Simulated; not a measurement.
# Mn3ZnN at 4 levels of theory: results, times and hardware

The system is a crystal of composition Mn3ZnN. A run at the HSE06 level (5 atoms, 3×3×3 k mesh) finished in 52 s, on 2 threads of an Arm Neoverse V2. Every run below took under ten minutes.

Starting cell: 5 atoms, space group Pm-3m, edges of 3.902 Å, angles of 90°, 11.88 Å³ per atom. Relaxations of cell and atoms, computed with an electronic-structure code. Further output: populations. Settings: spin-polarised.

| Method | Basis | k mesh | Relaxed volume (Å³/atom) | Gap (eV) | Net moment (μB) | Wall time | Hardware | Notes |
| --- | --- | --- | --- | --- | --- | --- | --- | --- |
| PBE-D3(BJ) | PAW, 420 eV | 8×8×8 | 10.54 | none | 3.97 | 48 s | 2 threads, Arm Neoverse V2 | also fields on a grid |
| PBEsol | PAW, 420 eV | 6×6×6 | 10.34 | none | 3.71 | 74 s | 1 thread, Arm Neoverse V1 |  |
| r²SCAN | PAW, 500 eV | 10×10×10 | 12.34 | none | 10.19 | 4.9 min | 1 thread, Arm Neoverse V1 | also fields on a grid |

No ratio to PBE-D3(BJ) is drawn for r²SCAN, since the runs differ in hardware and settings.

Another cell: 5 atoms, space group Pm-3m, edges of 3.963 Å, angles of 90°, 12.45 Å³ per atom. Single point with forces, stress, DOS, Bader charges, populations and fields on a grid, run with an electronic-structure code. Settings: plane waves to 420 eV with PAW; a 3×3×3 k mesh; spin-polarised. HSE06 took 52 s on 2 threads of an Arm Neoverse V2. Result: no gap, pressure 10.2 GPa, net moment 3.78 μB.

The HSE06 run was launched with `dft run input.yaml --threads 2 --pin off --max-ram 5120MiB --backend cpu --events-out ev --progress --plain --runs-dir out`.

Times are wall-clock times, each measured once on a shared host, where other jobs can slow it. The program was a development build of December 2026, and later builds may differ in speed. With spin, its times can include a search for a lower state. The 3×3×3 mesh is coarse, and a denser one would cost more. Some runs may not have reached the lowest state. Results belong to these settings; their convergence is not shown here.
